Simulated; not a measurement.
# Li7Nb8AlO24 at 3 levels of theory: results, times and hardware

The system is a supercell of composition Li7Nb8AlO24 with a charge of +2 per cell. A run at the HSE06 level (40 atoms, 1×1×1 shifted k mesh) took 15 s, on 8 threads of an AMD EPYC 9R45 (Zen 5), building on an earlier run. Every run below took under a minute.

Cell: 40 atoms, edges of 5.550, 11.101 and 11.101 Å, angles of 55.7°, 10.90 Å³ per atom. Single points with forces, computed with an electronic-structure code. Settings: a 1×1×1 shifted k mesh; no spin polarisation. Each run used 8 threads of an AMD EPYC 9R45 (Zen 5).

| Method | Basis | Gap (eV) | Largest force (eV/Å) | Wall time | Notes |
| --- | --- | --- | --- | --- | --- |
| PBE | PAW (an earlier set), 550 eV | 3.58 | 0.013 | 2.1 s |  |
| r²SCAN | PAW (an earlier set), 500 eV | 3.98 | 0.173 | 2.7 s |  |
| HSE06 | PAW (an earlier set), 420 eV | 5.08 | 0.516 | 15 s | started from an earlier run; also populations and analysis of states |

No ratio to PBE is drawn for r²SCAN or HSE06, since the runs differ in settings.

The HSE06 run was launched with `dft run input.yaml --threads 8 --pin off --max-ram 19783MiB --backend cpu --events-out ev --progress --plain --runs-dir out`.

Each time is the wall time of a single run on a shared host, where other jobs can slow it. The times of the program are those of a development build of December 2026. Gaps lie between the cell's highest filled and lowest empty level on the k mesh. The 1×1×1 mesh is coarse, and a denser one would cost more. Results belong to these settings; their convergence is not shown here.
